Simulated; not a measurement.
# What r²SCAN and CCSD(T) cost for C2H8AlGa

C2H8AlGa (SMILES [CH3][GaH][CH2][AlH2]) has 12 atoms, and is taken here as neutral and with spin multiplicity 1. A run at the CCSD(T)/def2-SVP level (118 basis functions) took 16 s, on 2 threads of an Intel Xeon Platinum 8375C (Ice Lake).

Neighbour distances include: Ga–C 1.98 to 1.99 Å, Al–C 1.95 Å, Ga–H 1.59 Å, Al–H 1.59 Å. Single points, computed with an electronic-structure code. Each one ran with 2 threads of an Intel Xeon Platinum 8375C (Ice Lake).

| Method | Basis | Energy (hartree) | Correlation energy (hartree) | HOMO–LUMO gap (eV) | Dipole (D) | Wall time | Notes |
| --- | --- | --- | --- | --- | --- | --- | --- |
| PBE0 | def2-TZVPD (243 functions) | −2247.85471 | – | 5.88 | 1.12 | 12 s | also forces |
| MP2 | def2-TZVPP (264 functions) | −2246.25691 | −0.67483 | – | – | 11 s | 16 frozen orbitals |
| CCSD(T) | def2-SVP (118 functions) | −2245.79815 | −0.63662 | – | – | 16 s | 16 frozen orbitals |

No ratio to PBE0/def2-TZVPD is drawn for MP2/def2-TZVPP or CCSD(T)/def2-SVP, since the runs differ in settings.

Another geometry was used too. Neighbour distances include: Ga–C 2.04 to 2.05 Å, Al–C 1.98 Å, Ga–H 1.60 Å, Al–H 1.55 to 1.56 Å. Single point, run with an electronic-structure code. Settings: def2-SVP (118 functions); no search from other starts. r²SCAN-D4 took 1.9 s on 2 threads of an Intel Xeon Platinum 8375C (Ice Lake). Result: energy −2247.81244 hartree, HOMO–LUMO gap 4.38 eV.

The CCSD(T)/def2-SVP run was launched with `dft run input.yaml --threads 2 --pin off --max-ram 4350MiB --events-out events.jsonl --progress --plain --runs-dir runs`.

Times are wall-clock times, each measured once on a shared host, where other jobs can slow it. The program was a development build of December 2026, and later builds may differ in speed. Unless noted, its times include a search for a lower state from other starts. The results hold for the settings shown, and need not be converged.
